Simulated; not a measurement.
# What HF and r²SCAN cost for C6H4BF

C6H4BF (SMILES C#CC1=C(F)C=CB1) has 12 atoms, and is taken here as neutral and with spin multiplicity 1. A run at the r²SCAN-D4/def2-SVP level (132 basis functions) finished in 8.1 s, on 2 threads of an Intel Xeon at 2.5 GHz (Skylake/Cascade Lake). Every run below took under ten seconds.

Neighbour distances include: C–F 1.34 Å, C–C 1.20 to 1.48 Å, B–C 1.58 Å, C–H 1.05 to 1.08 Å. Single points, computed with an electronic-structure code. Each one ran with 2 threads of an Intel Xeon at 2.5 GHz (Skylake/Cascade Lake).
- r²SCAN-D4 (def2-SVP, 132 functions; no search from other starts): 8.1 s; energy −355.14031 hartree, HOMO–LUMO gap 1.47 eV
- HF (STO-3G, 44 functions): 2.1 s; energy −349.01466 hartree

No cost ratio is given, since the runs differ in settings.

The r²SCAN-D4/def2-SVP run was launched with `dft run input.yaml --threads 2 --pin off --max-ram 5220MiB --events-out events.jsonl --progress --plain --runs-dir runs`.

Each time is the wall time of a single run on a host shared with other jobs, which makes it rough. The program was a development build of December 2026, and later builds may differ in speed. Unless noted, its times include a search for a lower state from other starts. Results belong to these settings; their convergence is not shown here.
